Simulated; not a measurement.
# Timings for C4H15O5SiTa: PBE, CCSD(T) and more

C4H15O5SiTa has 26 atoms, and is taken here as neutral and with spin multiplicity 1. A run at the CCSD(T)/def2-TZVP level (431 basis functions) needed 63 s, on one NVIDIA H100 GPU and 4 threads of an AMD EPYC 7R13 (Zen 3). Every run below took under five minutes.

Neighbour distances include: Ta–O 1.90 to 1.94 Å, Si–O 1.65 Å, C–O 1.38 to 1.39 Å, Si–H 1.50 Å. Single points, computed with an electronic-structure code. Settings: core potential. Hardware for each run: one NVIDIA H100 GPU and 4 threads of an AMD EPYC 7R13 (Zen 3).

| Method | Basis | Energy (hartree) | Dipole (D) | Wall time | Notes |
| --- | --- | --- | --- | --- | --- |
| LDA | def2-TZVPP | −879.13646 | 1.11 | 5.6 s | also forces |
| PBE-D4 | def2-TZVPP | −883.87819 | 1.10 | 5.0 s | also forces |
| B97M-V | def2-TZVPP | −884.42554 | 1.18 | 8.3 s | also forces |
| r²SCAN-D4 | def2-TZVPP | −884.33542 | 1.13 | 5.2 s | also forces |
| B3LYP-D4 | def2-TZVPP | −884.69335 | 1.12 | 4.9 s | also forces |
| PBE0-D4 | def2-TZVPP | −883.87618 | 1.10 | 4.8 s | also forces |
| ωB97M-V | def2-TZVPP | −884.28170 | 1.12 | 6.6 s | also forces |
| B2PLYP | def2-TZVPP | −883.97075 | – | 6.5 s |  |
| MP2 | def2-TZVPP | −882.75374 | – | 5.3 s |  |
| CCSD(T) | def2-TZVP (431 functions) | −882.81247 | – | 63 s |  |

No ratio to PBE-D4/def2-TZVPP is drawn for the higher levels, because of different settings or a GPU on a shared host.

Each time is the wall time of a single run on a shared host, where other jobs can slow it. Other jobs may have used the GPU too. The program was a development build of December 2026, and later builds may differ in speed. Unless noted, its times include a search for a lower state from other starts. Results belong to these settings; their convergence is not shown here.
